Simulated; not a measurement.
InSiH7O4 at 2 levels of theory: results, times and hardware

InSiH7O4 (SMILES O[Si](O)(O)[OH+][InH3-]) has 13 atoms, and is taken here as neutral and with spin multiplicity 3, which need not be its ground state. A run at the PBE0/def2-SVPD level (204 basis functions) took 68 s, on 2 threads of an Arm Neoverse V2.

Neighbour distances: In–O 2.38 Å, Si–O 1.63 to 1.69 Å, In–H 1.73 to 1.77 Å, O–H 0.96 to 0.98 Å. Single point, computed with an electronic-structure code. Settings: def2-SVPD (204 functions); unrestricted; core potential. PBE0 took 68 s on 2 threads of an Arm Neoverse V2. Result: energy −783.96170 hartree.

Another geometry was used too. Neighbour distances: In–O 2.39 Å, Si–O 1.61 to 1.66 Å, In–H 1.70 to 1.72 Å, O–H 0.95 to 0.96 Å. Single point, computed with an electronic-structure code. Settings: def2-SVP (135 functions); unrestricted; no search from other starts; core potential. r²SCAN-D4 took 17 s on 2 threads of an Arm Neoverse V2. Result: energy −784.26345 hartree.

The PBE0/def2-SVPD run was launched with:
    dft run input.yaml --threads 2 --pin off --max-ram 6090MiB --events-out events.jsonl --progress --plain --runs-dir runs

Times are wall-clock times, each measured once on a host shared with other jobs, which makes it rough. The times of the program are those of a development build of December 2026. Unless noted, its times include a search for a lower state from other starts. Results belong to these settings; their convergence is not shown here.
